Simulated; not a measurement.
# How long does r²SCAN take for Sr3Co3N5?

The system is a periodic cell of composition Sr3Co3N5. A run at the r²SCAN level (22 atoms, 6×5×5 k mesh) needed 41 min, on 2 threads of an Arm Neoverse V1.

Cell: 22 atoms, space group P-1, edges of 5.626, 7.527 and 8.427 Å, angles of 110.7°, 103.9° and 99.7°, 14.15 Å³ per atom. Single points with forces, stress, populations and field gradients, computed with an electronic-structure code. Settings: a 6×5×5 k mesh; spin-polarised. Hardware for each run: 2 threads of an Arm Neoverse V1.
- PBE (plane waves to 420 eV with PAW; also fields on a grid): 15 min; no gap, pressure −1.6 GPa, largest force 0.175 eV/Å, net moment 2.94 μB
- r²SCAN (plane waves to 500 eV with PAW): 41 min; no gap, pressure −0.4 GPa, largest force 0.537 eV/Å, net moment 4.07 μB

No cost ratio is given, since the runs differ in settings.

The r²SCAN run was launched with `dft run input.yaml --threads 2 --pin off --max-ram 5120MiB --backend cpu --events-out ev --progress --plain --runs-dir out`.

Times are wall-clock times, each measured once on a host shared with other jobs, which makes it rough. The program was a development build of December 2026, and later builds may differ in speed. With spin, its times can include a search for a lower state. Some runs may not have reached the lowest state. Results belong to these settings; their convergence is not shown here.
